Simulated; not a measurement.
# The cost of calculations on W17S36

The system is a supercell of composition W17S36 with a charge of −1 per cell. A run at the HSE06 level (53 atoms, 1×1×1 shifted k mesh) finished in 60 s, on one NVIDIA H100 GPU and 2 threads of an AMD EPYC 7R13 (Zen 3), building on an earlier run. Every run below took under five minutes.

Cell: 53 atoms, edges of 9.381, 9.381 and 12.165 Å, angles of 90°, 90° and 120°, 17.49 Å³ per atom. Single points with forces, run with an electronic-structure code. Settings: a 1×1×1 shifted k mesh; spin-polarised; total moment held. Each run used one NVIDIA H100 GPU and 2 threads of an AMD EPYC 7R13 (Zen 3).

| Method | Basis | Gap (eV) | Largest force (eV/Å) | Net moment (μB) | Wall time | Notes |
| --- | --- | --- | --- | --- | --- | --- |
| PBE | PAW (an earlier set), 550 eV | 0.07 | 0.022 | 3.00 | 3.4 s |  |
| r²SCAN | PAW (an earlier set), 500 eV | 0.23 | 0.306 | 3.00 | 6.9 s |  |
| HSE06 | PAW (an earlier set), 420 eV | – | 0.536 | – | 60 s | started from an earlier run; also populations, field gradients and analysis of states |

No ratio to PBE is drawn for r²SCAN or HSE06, since the runs differ in settings. At one k point in this cell, the results of HSE06 may be off.

Each time is the wall time of a single run on a host shared with other jobs, which makes it rough. Other jobs may have used the GPU too. The program was a development build of December 2026, and later builds may differ in speed. With spin, its times can include a search for a lower state. Gaps lie between the cell's highest filled and lowest empty level on the k mesh. The 1×1×1 mesh is coarse, and a denser one would cost more. The results hold for the settings shown, and need not be converged.
